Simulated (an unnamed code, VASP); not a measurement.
# How long does r²SCAN take for Cs3LiH4?

The system is a crystal of composition Cs3LiH4. A relaxation of cell and atoms at the r²SCAN+rVV10 level (8 atoms, 4×4×4 k mesh) finished in 59 min in VASP, with 1 MPI rank on an Intel Xeon.

Starting cell: 8 atoms, space group I-43m, edges of 6.334 Å, angles of 109.5°, 24.45 Å³ per atom. Relaxation of cell and atoms, computed with VASP 6.6.1. Settings: plane waves to 830 eV with PAW (Cs_sv, H, Li_sv); a 4×4×4 k mesh; no spin polarisation. r²SCAN+rVV10 took 59 min with 1 MPI rank on an Intel Xeon. Result: relaxed volume 25.26 Å³/atom, gap 3.41 eV.

The time of r²SCAN+rVV10 includes a first relaxation with PBE, which took 4.7 min.

Starting cell: 8 atoms, space group P1, edges of 6.318, 6.340 and 6.312 Å, angles of 110.6°, 108° and 109.4°, 24.44 Å³ per atom. Relaxation of cell and atoms, run with the unnamed code. Settings: plane waves to 420 eV with PAW; a 4×4×4 k mesh; no spin polarisation; PBEsol. Result: relaxed volume 25.40 Å³/atom, gap 2.29 eV.

Each step of the r²SCAN+rVV10 run was launched with `mpirun -np 1 vasp_std > vasp.out`.

Each time is the wall time of a single run on a shared host, where other jobs can slow it. The unnamed code was a development build of December 2026. Gaps are read on the k mesh, which can miss the band edges. Results belong to these settings; their convergence is not shown here.
